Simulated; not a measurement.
# Timings for La8TiAl7O24: PBEsol and HSE06

The system is a supercell of composition La8TiAl7O24 with a charge of +1 per cell. A run at the HSE06 level (40 atoms, 1×1×1 shifted k mesh) finished in 32 s, on one NVIDIA H100 GPU and 2 threads of an AMD EPYC 7R13 (Zen 3). Every run below took under a minute.

Cell: 40 atoms, edges of 7.544 Å, angles of 90°, 10.73 Å³ per atom. Single point with forces, populations, fields on a grid and analysis of states, computed with an electronic-structure code. Settings: plane waves to 420 eV with PAW; a 1×1×1 shifted k mesh; no spin polarisation; symmetry off. HSE06 took 32 s on one NVIDIA H100 GPU and 2 threads of an AMD EPYC 7R13 (Zen 3). Result: gap 5.27 eV, largest force 0.132 eV/Å.

Starting cell: 40 atoms, edges of 7.544 Å, angles of 90°, 10.73 Å³ per atom. Its atoms' positions may differ from those above. Relaxation of the atoms, computed with an electronic-structure code. Further output: populations. Settings: plane waves to 420 eV with PAW; a 1×1×1 shifted k mesh; no spin polarisation; symmetry off. PBEsol took 25 s on one NVIDIA H100 GPU and 2 threads of an AMD EPYC 7R13 (Zen 3). Result: gap 3.59 eV.

The HSE06 run was launched with `dft run in.yaml --threads 2 --pin off --max-ram 30400MiB --runs-dir r --events-out ev --progress --plain --backend cuda --devices 0, --max-vram 18GiB`.

Times are wall-clock times, each measured once on a host shared with other jobs, which makes it rough. Other jobs may have used the GPU too. The times of the program are those of a development build of December 2026. Gaps lie between the cell's highest filled and lowest empty level on the k mesh. The 1×1×1 mesh is coarse, and a denser one would cost more. Results belong to these settings; their convergence is not shown here.
